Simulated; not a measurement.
# The cost of calculations on In4BiN3

The system is a crystal of composition In4BiN3. A run at the HSE06 level (8 atoms, 4×4×4 k mesh) finished in 74 s, on one NVIDIA H100 GPU and 2 threads of an AMD EPYC 7R13 (Zen 3).

Cell: 8 atoms, space group I-42m, edges of 6.453 Å, angles of 129.2°, 129.2° and 74.7°, 19.65 Å³ per atom. Single points with forces, stress and bands on a path, computed with an electronic-structure code. Settings: no spin polarisation.

| Method | Basis | k mesh | Gap (eV) | Pressure (GPa) | Largest force (eV/Å) | Wall time | Hardware | Notes |
| --- | --- | --- | --- | --- | --- | --- | --- | --- |
| PBE | PAW, 420 eV | 6×6×6 | none | 3.0 | 0.092 | 19 s | 2 threads, AMD EPYC 7R13 (Zen 3) |  |
| r²SCAN | PAW, 500 eV | 6×6×6 | none | 0.0 | 0.001 | 21 s | 2 threads, AMD EPYC 7R13 (Zen 3) | also fields on a grid |
| HSE06 | PAW, 420 eV | 4×4×4 | none | −0.9 | 0.047 | 74 s | 1 × NVIDIA H100 + 2 threads, AMD EPYC 7R13 (Zen 3) |  |

No ratio to PBE is drawn for r²SCAN or HSE06, since the runs differ in hardware or settings.

Starting cell: 8 atoms, space group I-42m, edges of 6.517 Å, angles of 129°, 129° and 74.9°, 20.33 Å³ per atom. Relaxation of cell and atoms, computed with an electronic-structure code. Settings: plane waves to 500 eV with PAW; a 6×6×6 k mesh; no spin polarisation. r²SCAN took 63 s on 2 threads of an AMD EPYC 7R13 (Zen 3). Result: relaxed volume 19.65 Å³/atom, no gap.

The r²SCAN (relaxation) run was launched with `dft run input.yaml --threads 2 --pin off --max-ram 29491MiB --backend cpu --events-out ev --progress --plain --runs-dir out`.

Each time is the wall time of a single run on a host shared with other jobs, which makes it rough. Other jobs may have used the GPU too. The program was a development build of December 2026, and later builds may differ in speed. Results belong to these settings; their convergence is not shown here.
